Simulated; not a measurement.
What PBE and CCSD(T) cost for C2H5OSi

C2H5OSi (SMILES [CH2+]OC=[SiH2]) has 9 atoms, and is taken here with a charge of +1 and with spin multiplicity 1. A run at the CCSD(T)/def2-TZVPP level (205 basis functions) finished in 45 s, on 2 threads of an Intel Xeon. Every run below took under a minute.

Neighbour distances: Si–C 1.73 Å, C–O 1.25 to 1.37 Å, Si–H 1.47 Å, C–H 1.08 to 1.09 Å. Single points, run with an electronic-structure code. Settings: def2-TZVPP (205 functions). Each one ran with 2 threads of an Intel Xeon.

Method     Energy (hartree)  Correlation energy (hartree)  HOMO–LUMO gap (eV)  Wall time  Notes
PBE-D4     −443.29798        –                             –                   2.1 s
r²SCAN-D4  −443.51061        –                             –                   3.6 s
B3LYP-D4   −443.65901        –                             –                   2.7 s
PBE0-D4    −443.32410        –                             4.01                2.9 s
ωB97M-V    −443.53339        –                             –                   7.0 s
CCSD(T)    −442.86944        −0.72203                      –                   45 s       8 frozen orbitals

With matching settings and hardware, r²SCAN-D4 took about 1.7 times as long as PBE-D4, ωB97M-V about 3.4 times and CCSD(T) about 22 times.

The CCSD(T) run was launched with:
    dft run in.yaml --threads 2 --pin off --events-out ev --progress --plain --max-ram 4352MiB

Each time is the wall time of a single run on a host shared with other jobs, which makes it rough. The times of the program are those of a development build of December 2026. Unless noted, its times include a search for a lower state from other starts. The results hold for the settings shown, and need not be converged.
